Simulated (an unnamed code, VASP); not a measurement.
# How long does r²SCAN take for RbCuBr3?

The system is a crystal of composition RbCuBr3. A run at the r²SCAN level (5 atoms, 5×5×5 k mesh) finished in 89 s in the unnamed code, on 1 thread of an Intel Xeon Platinum 8488C (Sapphire Rapids), building on an earlier run.

Cell: 10 atoms, space group Pm-3m, edges of 7.319 Å, angles of 60°, 27.72 Å³ per atom. Single point with populations, run with VASP 6.6.1. Settings: plane waves to 600 eV with PAW (Br, Cu, Rb_sv); a 4×4×4 k mesh; spin-polarised; PBE+U (U = 6.32 eV on Cu). Result: no gap, pressure 0.6 GPa.

A busy host probably lengthened the run of PBE+U.

Another cell: 5 atoms, space group Pm-3m, edges of 5.302 Å, angles of 90°, 29.81 Å³ per atom. Single point with forces, stress, bands on a path, DOS, Bader charges, populations and fields on a grid, run with the unnamed code. Settings: plane waves to 500 eV with PAW; a 5×5×5 k mesh; spin-polarised; started from an earlier run. r²SCAN took 89 s on 1 thread of an Intel Xeon Platinum 8488C (Sapphire Rapids). Result: no gap, pressure −2.6 GPa.

The r²SCAN run was launched with `dft run input.yaml --threads 1 --pin off --max-ram 2560MiB --backend cpu --events-out ev --progress --plain --runs-dir out`.

Times are wall-clock times, each measured once on a shared host, where other jobs can slow it. The unnamed code was a development build of December 2026, and later builds may differ in speed. Some runs may not have reached the lowest state. Results belong to these settings; their convergence is not shown here.
